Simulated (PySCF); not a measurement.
# C2H6AlFN2 at 2 levels of theory: results, times and hardware

C2H6AlFN2 (SMILES [F][Al]1[NH]CC[NH]1) has 12 atoms, and is taken here as neutral and with spin multiplicity 1. A TDDFT calculation at the B3LYP/def2-SVPD level (175 basis functions) finished in 41 s in PySCF, on 1 thread of an Arm Neoverse N1. Every run below took under a minute.

Neighbour distances include: Al–F 1.64 Å, Al–N 1.77 Å, C–N 1.46 Å, C–C 1.54 Å. TDDFT calculation with polarisability and fields on a grid, computed with PySCF 2.14.0 (with in-house routines). Settings: def2-SVPD (175 functions); density fitting. B3LYP (8 singlets and 3 triplets) took 41 s on 1 thread of an Arm Neoverse N1. Result: lowest singlet excitation 4.23 eV, HOMO–LUMO gap 5.23 eV.

The geometry is the same as above. NMR calculation with field gradients, run with PySCF 2.14.0 (with in-house routines). Settings: pcSseg-1 (139 functions); density fitting. PBE0 took 24 s on 1 thread of an Arm Neoverse N1. Result: mean C shielding 140.5 ppm, mean H shielding 29.37 ppm, HOMO–LUMO gap 5.93 eV.

Each time is the wall time of a single run on a host shared with other jobs, which makes it rough. Results belong to these settings; their convergence is not shown here.
